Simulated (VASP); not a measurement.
# Timings for SnHOBr: PBE, HSE06 and more

The system is SnHOBr in a periodic box. A run at the HSE06-D3(BJ) level (4 atoms, 1×1×1 k mesh) needed 9.1 min in VASP, with 1 MPI rank on an Intel Xeon Platinum 8559C (Emerald Rapids).

Cell: 4 atoms, edges of 13.000, 11.000 and 11.000 Å, angles of 90°. Single points with forces and stress, computed with VASP 6.6.1. Settings: plane waves to 520 eV with PAW (Br, H, O, Sn_d); a 1×1×1 k mesh; no spin polarisation. Each run used 1 MPI rank on an Intel Xeon Platinum 8559C (Emerald Rapids).

| Method | Gap (eV) | Largest force (eV/Å) | Wall time | Notes |
| --- | --- | --- | --- | --- |
| PBE | 3.14 | 0.728 | 3.1 min |  |
| revPBE-D3(BJ) | 3.16 | 0.925 | 3.2 min | also fields on a grid |
| HSE06-D3(BJ) | 4.14 | 0.131 | 9.1 min |  |
| r²SCAN0-D4 | 5.13 | 0.180 | 16 min | also fields on a grid |

No ratio to PBE is drawn for HSE06-D3(BJ) or r²SCAN0-D4, since the runs differ in settings. The gap is 1.00 eV wider with HSE06-D3(BJ) than with PBE. The times of HSE06-D3(BJ) and r²SCAN0-D4 include a first step with PBE, which took 2.4 min and 2.8 min.

Each step of the HSE06-D3(BJ) run was launched with `mpirun -np 1 vasp_gam > vasp.out`.

Times are wall-clock times, each measured once on a host shared with other jobs, which makes it rough. Gaps lie between the cell's highest filled and lowest empty level on the k mesh. The results hold for the settings shown, and need not be converged.
